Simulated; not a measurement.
# The cost of calculations on Mg63FeO64

The system is a supercell of composition Mg63FeO64. A run at the HSE06 level (128 atoms, 1×1×1 shifted k mesh) took 38 s, on one NVIDIA GB200 GPU and 8 threads of an Arm Neoverse V2. Every run below took under a minute.

Cell: 128 atoms, edges of 11.920 Å, angles of 60°, 9.36 Å³ per atom. Single point with forces, populations and analysis of states, computed with an electronic-structure code. Settings: plane waves to 420 eV with PAW; a 1×1×1 shifted k mesh; no spin polarisation; symmetry off. HSE06 took 38 s on one NVIDIA GB200 GPU and 8 threads of an Arm Neoverse V2. Result: gap 4.86 eV, largest force 0.131 eV/Å.

Starting cell: 128 atoms, edges of 11.920 Å, angles of 60°, 9.36 Å³ per atom. Its atoms' positions may differ from those above. Relaxation of the atoms, run with an electronic-structure code. Further output: populations. Settings: plane waves to 420 eV with PAW; a 1×1×1 shifted k mesh; no spin polarisation; symmetry off. PBEsol took 4.6 s on one NVIDIA GB200 GPU and 8 threads of an Arm Neoverse V2. Result: gap 1.28 eV.

The HSE06 run was launched with `dft run in.yaml --threads 8 --pin off --max-ram 118750MiB --runs-dir r --events-out ev --progress --plain --backend cuda --devices 0, --max-vram 170GiB`.

Times are wall-clock times, each measured once on a host shared with other jobs, which makes it rough. Other jobs may have used the GPU too. The times of the program are those of a development build of December 2026. Gaps lie between the cell's highest filled and lowest empty level on the k mesh. The results hold for the settings shown, and need not be converged.
